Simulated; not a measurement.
What PBE and PBE0 cost for B2PbO

B2PbO has 4 atoms, and is taken here with a charge of −1 and with spin multiplicity 4, which need not be its ground state. A run at the PBE0-D4/def2-SVPD level (95 basis functions) took 2.5 s, on 4 threads of an Intel Xeon 6975P-C (Granite Rapids). Every run below took under a minute.

Neighbour distances: B–Pb 2.31 Å, B–O 1.23 Å, B–B 1.62 Å. Single points, run with an electronic-structure code. Settings: unrestricted; core potential. Each run used 4 threads of an Intel Xeon 6975P-C (Granite Rapids).

Method     Basis                     Energy (hartree)  Wall time  Notes
LDA        def2-TZVPPD               −316.51040        3.9 s
PBE-D4     def2-TZVPPD               −317.73900        6.5 s
r²SCAN-D4  def2-TZVPPD               −317.88309        11 s
B3LYP-D4   def2-TZVPPD               −317.94007        8.2 s
PBE0-D4    def2-SVPD (95 functions)  −317.56879        2.5 s
ωB97M-V    def2-TZVPPD               −317.73968        11 s
B2PLYP     def2-TZVPPD               −317.53257        10 s       7 frozen orbitals

No ratio to PBE-D4/def2-TZVPPD is drawn for the higher levels, because of different settings or searches for a lower state.

The PBE0-D4/def2-SVPD run was launched with:
    dft run input.yaml --threads 4 --pin off --max-ram 10240MiB --backend cpu --events-out ev --progress --plain --runs-dir out

Times are wall-clock times, each measured once on a shared host, where other jobs can slow it. The program was a development build of December 2026, and later builds may differ in speed. Unless noted, its times include a search for a lower state from other starts. The results hold for the settings shown, and need not be converged.
